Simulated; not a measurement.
# Timings for Si2H3OClF: r²SCAN, CCSD(T) and more

Si2H3OClF (SMILES F[SiH+]O[SiH2]Cl) has 8 atoms, and is taken here with a charge of +1 and with spin multiplicity 1. A run at the CCSD(T)/def2-SVP level (97 basis functions) took 8.4 s, on 1 thread of an Intel Xeon Platinum 8488C (Sapphire Rapids). Every run below took under ten seconds.

Neighbour distances: Si–Cl 2.02 Å, Si–F 1.57 Å, Si–O 1.55 to 1.75 Å, Si–H 1.46 to 1.47 Å. Single points, computed with an electronic-structure code. Each one ran with 1 thread of an Intel Xeon Platinum 8488C (Sapphire Rapids).
- MP2 (def2-TZVPP, 230 functions; 17 frozen orbitals): 7.5 s; energy −1214.33242 hartree, correlation energy −0.87967 hartree
- CCSD(T) (def2-SVP, 97 functions; 17 frozen orbitals): 8.4 s; energy −1213.56727 hartree, correlation energy −0.72283 hartree

No cost ratio is given, since the runs differ in settings.

Another geometry was used too. Neighbour distances: Si–Cl 1.96 Å, Si–F 1.57 Å, Si–O 1.53 to 1.83 Å, Si–H 1.43 to 1.45 Å. Single point, computed with an electronic-structure code. Settings: def2-SVP (97 functions); no search from other starts. r²SCAN-D4 took 2.0 s on 1 thread of an Intel Xeon Platinum 8488C (Sapphire Rapids). Result: energy −1215.28926 hartree, HOMO–LUMO gap 4.61 eV.

Another geometry was used too. Neighbour distances: Si–Cl 2.04 Å, Si–F 1.41 Å, Si–O 1.58 to 1.69 Å, Si–H 1.35 to 1.60 Å. The geometry need not be a minimum. Single point with forces, run with an electronic-structure code. Settings: 6-31G (63 functions); density fitting. LC-ωPBE took 0.70 s on 4 threads of an Arm Neoverse V2. Result: energy −1215.11556 hartree.

The CCSD(T)/def2-SVP run was launched with `dft run input.yaml --threads 1 --pin off --max-ram 2610MiB --events-out events.jsonl --progress --plain --runs-dir runs`.

Times are wall-clock times, each measured once on a host shared with other jobs, which makes it rough. The times of the program are those of a development build of December 2026. Unless noted, its times include a search for a lower state from other starts. Results belong to these settings; their convergence is not shown here.
